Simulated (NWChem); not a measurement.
C2H5S2 at 3 levels of theory: results, times and hardware

C2H5S2 (SMILES [S-]CCS) has 9 atoms, and is taken here with a charge of −1 and with spin multiplicity 1. A run at the PBE0/6-311+G** level (134 basis functions) needed 54 s in NWChem, on 1 thread of an Intel Xeon Platinum 8488C (Sapphire Rapids). Every run below took under a minute.

Neighbour distances: C–S 1.80 to 1.86 Å, C–C 1.50 Å, S–H 1.33 Å, C–H 1.09 to 1.10 Å. Single points with forces, computed with NWChem 7.3.0.

Method  Basis                      Energy (hartree)  HOMO–LUMO gap (eV)  Wall time  Hardware                                               Notes
HF      3-21G (54 functions)       −869.34334        –                   2.5 s      1 thread, AMD EPYC 9R45 (Zen 5)
B3LYP   6-31G* (78 functions)      −875.62376        4.02                21 s       1 thread, AMD EPYC 9R45 (Zen 5)                        Cartesian functions
PBE0    6-311+G** (134 functions)  −875.30310        3.73                54 s       1 thread, Intel Xeon Platinum 8488C (Sapphire Rapids)

No ratio to HF/3-21G is drawn for B3LYP/6-31G* or PBE0/6-311+G**, since the runs differ in hardware or settings. The highest filled level lies above zero in at least one run, where the extra charge is then held only by the finite basis.

The PBE0/6-311+G** run was launched with:
    nwchem c2h5s2.nw > c2h5s2.out

Times are wall-clock times, each measured once on a shared host, where other jobs can slow it. The results hold for the settings shown, and need not be converged.
